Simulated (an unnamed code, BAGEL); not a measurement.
# Timings for CH3ClF2Si: HF and r²SCAN

CH3ClF2Si (SMILES F[SiH](F)CCl) has 8 atoms, and is taken here as neutral and with spin multiplicity 3, which need not be its ground state. A run at the r²SCAN-D4/def2-SVP level (93 basis functions) took 5.4 s in the unnamed code, on 1 thread of an Intel Xeon Platinum 8259CL (Cascade Lake). Every run below took under ten seconds.

Neighbour distances include: C–Cl 1.79 Å, Si–F 1.59 to 1.60 Å, Si–C 1.90 Å, Si–H 1.44 Å. Single point, run with the unnamed code. Settings: def2-SVP (93 functions); unrestricted; no search from other starts. r²SCAN-D4 took 5.4 s on 1 thread of an Intel Xeon Platinum 8259CL (Cascade Lake). Result: energy −988.59869 hartree.

Another geometry was used too. Neighbour distances include: Si–F 1.59 to 1.60 Å, C–Cl 1.79 Å, Si–C 1.90 Å, Si–H 1.44 Å. Single point, run with BAGEL 1.2.2. Settings: def2-SVP (93 functions); unrestricted; density fitting with qzvpp-jkfit. HF took 9.3 s on 1 thread of an Arm Neoverse V2. Result: energy −986.37976 hartree, dipole 3.09 D.

The r²SCAN-D4 run was launched with `dft run input.yaml --threads 1 --pin off --max-ram 2610MiB --events-out events.jsonl --progress --plain --runs-dir runs`.

Each time is the wall time of a single run on a shared host, where other jobs can slow it. The times of the unnamed code are those of a development build of December 2026. Results belong to these settings; their convergence is not shown here.
